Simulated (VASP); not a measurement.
# The cost of calculations on TbAl

The system is a crystal of composition TbAl. A run at the HSE06 level (2 atoms, 4×4×4 k mesh) needed 25 min in VASP, with 1 MPI rank on an Intel Xeon.

Cell: 2 atoms, space group Pm-3m, edges of 3.602 Å, angles of 90°, 23.36 Å³ per atom. Single points with populations, computed with VASP 6.6.1. Settings: spin-polarised.
- PBEsol (plane waves to 600 eV with PAW (Al, Tb); 8×8×8 mesh): 88 s with 1 MPI rank on an Intel Xeon 6975P-C (Granite Rapids); no gap, pressure −2.0 GPa, net moment 5.90 μB
- r²SCAN (plane waves to 800 eV with PAW (Al, Tb); 3×3×3 mesh; also fields on a grid): 1.7 min with 1 MPI rank on an Intel Xeon Platinum 8488C (Sapphire Rapids); no gap, pressure 0.1 GPa, net moment 6.12 μB
- HSE06 (plane waves to 520 eV with PAW (Al, Tb); 4×4×4 mesh; also fields on a grid): 25 min with 1 MPI rank on an Intel Xeon; no gap, pressure 0.9 GPa, net moment 6.16 μB

No ratio to PBEsol is drawn for r²SCAN or HSE06, since the runs differ in hardware and settings. The times of r²SCAN and HSE06 include a first step with PBE, which took 35 s and 53 s.

Each step of the HSE06 run was launched with `mpirun -np 1 vasp_std > vasp.out`.

Each time is the wall time of a single run on a host shared with other jobs, which makes it rough. The 3×3×3 mesh is coarse, and a denser one would cost more. Some runs may not have reached the lowest state. Results belong to these settings; their convergence is not shown here.
